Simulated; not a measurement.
# The cost of calculations on BSiH3

BSiH3 has 5 atoms, and is taken here as neutral and with spin multiplicity 5, which need not be its ground state. A run at the CCSDT(Q)/cc-pVTZ level (106 basis functions) needed 43 s, on one NVIDIA H100 GPU and 2 threads of an AMD EPYC 7R13 (Zen 3).

Neighbour distances: B–Si 1.88 Å, Si–H 1.48 to 1.49 Å, B–H 1.19 Å. Single points, run with an electronic-structure code.

| Method | Basis | Energy (hartree) | Correlation energy (hartree) | Wall time | Hardware | Notes |
| --- | --- | --- | --- | --- | --- | --- |
| PBE | cc-pVTZ (106 functions) | −315.61795 | – | 7.5 s | 1 × NVIDIA H100 + 2 threads, AMD EPYC 7R13 (Zen 3) | unrestricted |
| r²SCAN | cc-pVTZ (106 functions) | −315.77561 | – | 6.0 s | 1 × NVIDIA H100 + 2 threads, AMD EPYC 7R13 (Zen 3) | unrestricted |
| HF | cc-pVTZ (106 functions) | −315.06245 | – | 1.4 s | 1 thread, AMD EPYC 7R13 (Zen 3) | unrestricted |
| B3LYP | cc-pVTZ (106 functions) | −315.83123 | – | 3.6 s | 1 × NVIDIA H100 + 2 threads, AMD EPYC 7R13 (Zen 3) | unrestricted |
| PBE0 | cc-pVTZ (106 functions) | −315.64992 | – | 4.5 s | 1 × NVIDIA H100 + 2 threads, AMD EPYC 7R13 (Zen 3) | unrestricted |
| ωB97M-V | cc-pVTZ (106 functions) | −315.74900 | – | 5.0 s | 1 × NVIDIA H100 + 2 threads, AMD EPYC 7R13 (Zen 3) | unrestricted |
| B2PLYP | cc-pVTZ (106 functions) | −315.64466 | – | 3.4 s | 1 × NVIDIA H100 + 2 threads, AMD EPYC 7R13 (Zen 3) | 6 frozen orbitals; unrestricted |
| RPA@PBE | cc-pVTZ (106 functions) | −315.43201 | −0.40035 | 16 s | 1 × NVIDIA H100 + 2 threads, AMD EPYC 7R13 (Zen 3) | 6 frozen orbitals; unrestricted |
| SC-NEVPT2(6,6) | cc-pVDZ (47 functions) | −315.17757 | – | 1.9 s | 1 thread, Arm Neoverse V1 | frozen core; restricted open-shell; also forces |
| CCSD(T) | cc-pVTZ (106 functions) | −315.27954 | −0.21708 | 12 s | 1 × NVIDIA H100 + 2 threads, AMD EPYC 7R13 (Zen 3) | 6 frozen orbitals; unrestricted |
| CCSDT(Q) | cc-pVTZ (106 functions) | −315.28177 | −0.21931 | 43 s | 1 × NVIDIA H100 + 2 threads, AMD EPYC 7R13 (Zen 3) | 6 frozen orbitals; unrestricted |

No ratio to PBE/cc-pVTZ is drawn for the higher levels, because of different hardware or settings or searches for a lower state. CCSDT(Q)/cc-pVTZ lies 2.23 millihartree below CCSD(T)/cc-pVTZ. The T1 diagnostic reaches 0.048, so coupled cluster is less dependable here than usual. A busy host probably lengthened the runs of r²SCAN/cc-pVTZ and PBE0/cc-pVTZ.

The CCSDT(Q)/cc-pVTZ run was launched with `dft run in.yaml --threads 2 --pin off --events-out ev --progress --plain --max-ram 16896MiB --backend cuda --devices 0, --max-vram 18GiB`.

Times are wall-clock times, each measured once on a shared host, where other jobs can slow it. Other jobs may have used the GPU too. The program was a development build of December 2026, and later builds may differ in speed. Unless noted, its times include a search for a lower state from other starts. Results belong to these settings; their convergence is not shown here.
